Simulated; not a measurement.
# AlSi17N24: results and run times by method

The system is a supercell of composition AlSi17N24 with a charge of +1 per cell. A run at the HSE06 level (42 atoms, 1×1×1 shifted k mesh) needed 45 s, on 8 threads of an Intel Xeon Platinum 8488C (Sapphire Rapids), building on an earlier run.

Cell: 42 atoms, edges of 7.663, 7.663 and 8.778 Å, angles of 90°, 90° and 120°, 10.63 Å³ per atom. Single points with forces, run with an electronic-structure code. Settings: a 1×1×1 shifted k mesh; spin-polarised; total moment held. Hardware for each run: 8 threads of an Intel Xeon Platinum 8488C (Sapphire Rapids).
- PBE (plane waves to 420 eV with PAW (an earlier set); started from an earlier run): 2.3 s; gap 0.13 eV, largest force 0.006 eV/Å, net moment 2.00 μB
- r²SCAN (plane waves to 500 eV with PAW (an earlier set)): 8.5 s; gap 0.18 eV, largest force 0.411 eV/Å, net moment 2.00 μB
- HSE06 (plane waves to 420 eV with PAW (an earlier set); started from an earlier run; also populations, field gradients and analysis of states): 45 s; gap 0.73 eV, largest force 0.870 eV/Å, net moment 2.00 μB

No ratio to PBE is drawn for r²SCAN or HSE06, since the runs differ in settings. The gap is 0.60 eV wider with HSE06 than with PBE. At one k point in this cell, the results of HSE06 may be off.

The HSE06 run was launched with `dft run input.yaml --threads 8 --pin off --max-ram 18841MiB --backend cpu --events-out ev --progress --plain --runs-dir out`.

Times are wall-clock times, each measured once on a shared host, where other jobs can slow it. The times of the program are those of a development build of December 2026. With spin, its times can include a search for a lower state. Gaps lie between the cell's highest filled and lowest empty level on the k mesh. The 1×1×1 mesh is coarse, and a denser one would cost more. The results hold for the settings shown, and need not be converged.
